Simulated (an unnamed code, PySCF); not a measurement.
What PBE and CCSD(T) cost for C6H12Si

C6H12Si has 19 atoms, and is taken here as neutral and with spin multiplicity 1. A run at the CCSD(T)/def2-SVP level (162 basis functions) finished in 48 s in the unnamed code, on 4 threads of an AMD EPYC 7R43 (Zen 3), building on an earlier run.

Neighbour distances: Si–C 1.91 Å, C–C 1.35 to 1.50 Å, Si–H 1.51 Å, C–H 1.10 to 1.11 Å. Single points, run with the unnamed code. Settings: no search from other starts; started from an earlier run. Hardware for each run: 4 threads of an AMD EPYC 7R43 (Zen 3).

Method      Basis                      Energy (hartree)  Correlation energy (hartree)  HOMO–LUMO gap (eV)  Dipole (D)  Wall time  Notes
PBE-D4      def2-TZVP (295 functions)  −524.93608        –                             4.66                0.94        6.0 s      also forces
r²SCAN-D4   def2-TZVP (295 functions)  −525.23105        –                             5.06                –           8.5 s
HF          def2-TZVP (295 functions)  −523.18133        –                             12.58               –           4.3 s
LC-ωPBE     def2-TZVP (295 functions)  −525.15080        –                             11.59               –           5.5 s
PBE0-D4     def2-TZVP (295 functions)  −524.99847        –                             6.69                –           8.5 s
r²SCANh-D4  def2-TZVP (295 functions)  −525.22020        –                             5.82                –           11 s
MP2         def2-TZVP (295 functions)  −524.27225        −1.09091                      –                   –           7.5 s      11 frozen orbitals
CCSD(T)     def2-SVP (162 functions)   −523.87339        −1.04643                      –                   –           48 s       11 frozen orbitals

No ratio to PBE-D4/def2-TZVP is drawn for the higher levels, since the runs differ in settings.

Another geometry was used too. Neighbour distances: Si–C 1.90 Å, C–C 1.34 to 1.49 Å, Si–H 1.50 Å, C–H 1.09 to 1.10 Å. NMR calculations, run with PySCF 2.14.0 (with in-house routines). Settings: pcSseg-1 (186 functions); density fitting. Hardware for each run: 1 thread of an Arm Neoverse V1.

Method  Mean C shielding (ppm)  Mean H shielding (ppm)  HOMO–LUMO gap (eV)  Notes
KT2     94.0                    27.32                   4.83
PBE0    89.0                    27.34                   6.89                also field gradients and fields on a grid

No cost ratio is given, since the runs differ in settings.

The CCSD(T)/def2-SVP run was launched with:
    dft run in.yaml --threads 4 --pin off --events-out ev --progress --plain --max-ram 4787MiB

Each time is the wall time of a single run on a host shared with other jobs, which makes it rough. The unnamed code was a development build of December 2026, and later builds may differ in speed. The results hold for the settings shown, and need not be converged.
